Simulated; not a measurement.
# Timings for FeH10O5Cl: PBE, PBE0 and more

FeH10O5Cl has 17 atoms, and is taken here with a charge of +1 and with spin multiplicity 5, which need not be its ground state. A geometry optimisation at the PBE0-D4/def2-TZVP level (297 basis functions) finished in 7.9 min, on 4 threads of an Arm Neoverse V2.

Neighbour distances at the start: Fe–Cl 2.27 Å, Fe–O 2.12 to 2.29 Å, O–H 0.98 to 0.99 Å. Geometry optimisations, run with an electronic-structure code. Settings: unrestricted.

| Method | Basis | Energy (hartree) | Wall time | Hardware |
| --- | --- | --- | --- | --- |
| PBE-D4 | def2-SVP (169 functions) | −2104.55392 | 66 s | 4 threads, Intel Xeon at 2.7 GHz |
| HF | def2-SVP (169 functions) | −2101.48602 | 3.9 min | 4 threads, Intel Xeon at 2.7 GHz |
| PBE0-D4 | def2-TZVP (297 functions) | −2105.42406 | 7.9 min | 4 threads, Arm Neoverse V2 |

No ratio to PBE-D4/def2-SVP is drawn for PBE0-D4/def2-TZVP, since the runs differ in hardware and settings.

The PBE0-D4/def2-TZVP run was launched with `dft run input.yaml --threads 4 --pin off --max-ram 10240MiB --backend cpu --events-out ev --progress --plain --runs-dir out`.

Times are wall-clock times, each measured once on a host shared with other jobs, which makes it rough. The program was a development build of December 2026, and later builds may differ in speed. Unless noted, its times include a search for a lower state from other starts. Results belong to these settings; their convergence is not shown here.
